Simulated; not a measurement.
# What PBE and HSE06 cost for ScCd15Te16

The system is a supercell of composition ScCd15Te16 with a charge of −1 per cell. A run at the HSE06 level (32 atoms, 1×1×1 shifted k mesh) finished in 3.4 min, on one NVIDIA H100 GPU and 2 threads of an AMD EPYC 7R13 (Zen 3), building on an earlier run.

Cell: 32 atoms, edges of 11.356 Å, angles of 109.5°, 35.23 Å³ per atom. Single points with forces, run with an electronic-structure code. Settings: a 1×1×1 shifted k mesh; spin-polarised; total moment held. Hardware for each run: one NVIDIA H100 GPU and 2 threads of an AMD EPYC 7R13 (Zen 3).
- PBE (plane waves to 550 eV with PAW (an earlier set)): 16 s; gap 0.12 eV, largest force 0.032 eV/Å, net moment 2.00 μB
- r²SCAN (plane waves to 500 eV with PAW (an earlier set)): 17 s; gap 0.16 eV, largest force 0.215 eV/Å, net moment 2.00 μB
- HSE06 (plane waves to 420 eV with PAW (an earlier set); started from an earlier run; also populations, field gradients and analysis of states): 3.4 min; largest force 0.625 eV/Å

No ratio to PBE is drawn for r²SCAN or HSE06, since the runs differ in settings. At one k point in this cell, the results of HSE06 may be off. A busy host probably lengthened the runs of PBE and r²SCAN.

Times are wall-clock times, each measured once on a shared host, where other jobs can slow it. Other jobs may have used the GPU too. The times of the program are those of a development build of December 2026. With spin, its times can include a search for a lower state. Gaps lie between the cell's highest filled and lowest empty level on the k mesh. The results hold for the settings shown, and need not be converged.
